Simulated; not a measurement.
Cd2H2O2: results and run times by method

The system is a sheet of composition Cd2H2O2. A run at the r²SCAN level (6 atoms, 10×10×1 k mesh) took 4.5 min, on 1 thread of an Arm Neoverse V1. Every run below took under five minutes.

Cell: 6 atoms, edges of 4.362, 4.362 and 32.795 Å, angles of 90°. Single points with forces, stress, bands on a path, DOS, Bader charges, populations and fields on a grid, run with an electronic-structure code. Settings: a 10×10×1 k mesh; no spin polarisation. Each run used 1 thread of an Arm Neoverse V1.

Method  Basis        Gap (eV)  Largest force (eV/Å)  Wall time
PBE     PAW, 420 eV  none      0.002                 2.8 min
r²SCAN  PAW, 500 eV  none      0.432                 4.5 min

No cost ratio is given, since the runs differ in settings.

The r²SCAN run was launched with:
    dft run input.yaml --threads 1 --pin off --max-ram 2048MiB --backend cpu --events-out ev --progress --plain --runs-dir out

Times are wall-clock times, each measured once on a shared host, where other jobs can slow it. The times of the program are those of a development build of December 2026. Results belong to these settings; their convergence is not shown here.
